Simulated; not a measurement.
Timings for Zn16Sn16P32F: PBEsol and HSE06

The system is a supercell of composition Zn16Sn16P32F with a charge of −1 per cell. A run at the HSE06 level (65 atoms, 1×1×1 shifted k mesh) needed 27 s, on one NVIDIA GB200 GPU and 8 threads of an Arm Neoverse V2. Every run below took under a minute.

Cell: 65 atoms, edges of 11.244, 11.244 and 11.281 Å, angles of 90°, 21.94 Å³ per atom. Single point with forces, populations and analysis of states, run with an electronic-structure code. Settings: plane waves to 420 eV with PAW; a 1×1×1 shifted k mesh; no spin polarisation; symmetry off. HSE06 took 27 s on one NVIDIA GB200 GPU and 8 threads of an Arm Neoverse V2. Result: gap 2.27 eV, largest force 0.444 eV/Å.

Starting cell: 65 atoms, edges of 11.244, 11.244 and 11.281 Å, angles of 90°, 21.94 Å³ per atom. Its atoms' positions may differ from those above. Relaxation of the atoms, computed with an electronic-structure code. Further output: populations. Settings: plane waves to 420 eV with PAW; a 1×1×1 shifted k mesh; no spin polarisation; symmetry off. PBEsol took 6.3 s on one NVIDIA GB200 GPU and 8 threads of an Arm Neoverse V2. Result: gap 1.36 eV.

The HSE06 run was launched with:
    dft run in.yaml --threads 8 --pin off --max-ram 118750MiB --runs-dir r --events-out ev --progress --plain --backend cuda --devices 0, --max-vram 170GiB

Each time is the wall time of a single run on a host shared with other jobs, which makes it rough. Other jobs may have used the GPU too. The times of the program are those of a development build of December 2026. Gaps lie between the cell's highest filled and lowest empty level on the k mesh. Results belong to these settings; their convergence is not shown here.
